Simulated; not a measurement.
# C2H10AlNO at 2 levels of theory: results, times and hardware

C2H10AlNO (SMILES C[NH2+][AlH2-][O]C) has 15 atoms, and is taken here as neutral and with spin multiplicity 1. A run at the r²SCAN-D4/def2-SVP level (124 basis functions) needed 1.9 s, on 2 threads of an Arm Neoverse V2.

Neighbour distances include: Al–O 1.66 Å, Al–N 2.08 Å, C–O 1.39 Å, C–N 1.46 Å. Single points, computed with an electronic-structure code. Hardware for each run: 2 threads of an Arm Neoverse V2.
- r²SCAN-D4 (def2-SVP, 124 functions; no search from other starts): 1.9 s; energy −454.29477 hartree, HOMO–LUMO gap 5.96 eV
- HF (STO-3G, 39 functions): 0.16 s; energy −447.25609 hartree

No ratio is drawn from the two times, since the runs differ in settings.

The r²SCAN-D4/def2-SVP run was launched with `dft run input.yaml --threads 2 --pin off --max-ram 5220MiB --events-out events.jsonl --progress --plain --runs-dir runs`.

Each time is the wall time of a single run on a host shared with other jobs, which makes it rough. The times of the program are those of a development build of December 2026. Unless noted, its times include a search for a lower state from other starts. The results hold for the settings shown, and need not be converged.
